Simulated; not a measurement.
# How long does CCSD(T) take for CH6BGaOSi?

CH6BGaOSi (SMILES B1[O][GaH][CH2][SiH2]1) has 11 atoms, and is taken here as neutral and with spin multiplicity 1. A run at the CCSD(T)/def2-TZVPP level (267 basis functions) finished in 3.2 min, on 4 threads of an Arm Neoverse V2. Every run below took under five minutes.

Neighbour distances include: Ga–O 1.85 Å, Ga–C 1.96 Å, Si–C 1.90 Å, B–Si 2.05 Å. Single points, run with an electronic-structure code. Hardware for each run: 4 threads of an Arm Neoverse V2.

| Method | Basis | Energy (hartree) | Correlation energy (hartree) | HOMO–LUMO gap (eV) | Dipole (D) | Wall time | Notes |
| --- | --- | --- | --- | --- | --- | --- | --- |
| LDA | def2-TZVPP (267 functions) | −2350.85807 | – | 3.27 | – | 1.4 s |  |
| BLYP-D4 | def2-TZVPP (267 functions) | −2356.29353 | – | 3.38 | – | 2.5 s |  |
| B97M-V | def2-TZVPP (267 functions) | −2355.80784 | – | 3.82 | – | 11 s |  |
| r²SCAN-D4 | def2-TZVPP (267 functions) | −2356.14578 | – | 3.95 | 2.58 | 5.5 s | also forces |
| BHLYP-D4 | def2-TZVPP (267 functions) | −2356.17296 | – | 7.41 | – | 3.5 s |  |
| HSE06-D4 | def2-TZVPP (267 functions) | −2355.70908 | – | 4.71 | – | 3.7 s |  |
| PBE0-D4 | def2-TZVPP (267 functions) | −2355.72462 | – | 5.48 | – | 3.4 s |  |
| B2PLYP | def2-TZVPP (267 functions) | −2355.66035 | – | – | – | 6.0 s | 17 frozen orbitals |
| MP2 | def2-QZVPP (510 functions) | −2354.41599 | −1.14424 | – | – | 24 s | 17 frozen orbitals |
| RPA@PBE | def2-TZVPP (267 functions) | −2354.54410 | −1.40856 | – | – | 6.5 s | 17 frozen orbitals |
| CCSD(T) | def2-TZVPP (267 functions) | −2354.14000 | −0.92400 | – | – | 3.2 min | 17 frozen orbitals |

On like hardware and at like settings, B2PLYP/def2-TZVPP took about 4.5 times as long as LDA/def2-TZVPP, RPA@PBE/def2-TZVPP about 4.8 times and CCSD(T)/def2-TZVPP about 140 times. No ratio to LDA/def2-TZVPP is drawn for r²SCAN-D4/def2-TZVPP or MP2/def2-QZVPP, since the runs differ in settings.

The CCSD(T)/def2-TZVPP run was launched with `dft run in.yaml --threads 4 --pin off --events-out ev --progress --plain --max-ram 10444MiB`.

Each time is the wall time of a single run on a host shared with other jobs, which makes it rough. The program was a development build of December 2026, and later builds may differ in speed. Unless noted, its times include a search for a lower state from other starts. Results belong to these settings; their convergence is not shown here.
